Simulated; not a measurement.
# What r²SCAN and CCSD(T) cost for C2H9FSi3

C2H9FSi3 (SMILES F[SiH2][SiH2]C=C[SiH3]) has 15 atoms, and is taken here as neutral and with spin multiplicity 1. A run at the CCSD(T)/def2-SVP level (141 basis functions) finished in 21 s, on 4 threads of an Arm Neoverse V1. Every run below took under a minute.

Neighbour distances include: Si–Si 2.35 Å, Si–F 1.63 Å, Si–C 1.87 Å, C–C 1.35 Å. Single points, computed with an electronic-structure code. Each one ran with 4 threads of an Arm Neoverse V1.
- MP2 (def2-TZVPP, 345 functions; 18 frozen orbitals): 16 s; energy −1048.29940 hartree, correlation energy −0.94204 hartree
- CCSD(T) (def2-SVP, 141 functions; 18 frozen orbitals): 21 s; energy −1047.67590 hartree, correlation energy −0.84813 hartree

No cost ratio is given, since the runs differ in settings.

Another geometry was used too. Neighbour distances include: Si–Si 2.31 Å, Si–F 1.62 Å, Si–C 1.88 Å, C–C 1.33 Å. Single point, run with an electronic-structure code. Settings: def2-SVP (141 functions); no search from other starts. r²SCAN-D4 took 2.5 s on 4 threads of an Arm Neoverse V1. Result: energy −1049.37366 hartree.

The CCSD(T)/def2-SVP run was launched with `dft run input.yaml --threads 4 --pin off --max-ram 7830MiB --events-out events.jsonl --progress --plain --runs-dir runs`.

Each time is the wall time of a single run on a host shared with other jobs, which makes it rough. The program was a development build of December 2026, and later builds may differ in speed. Unless noted, its times include a search for a lower state from other starts. Results belong to these settings; their convergence is not shown here.
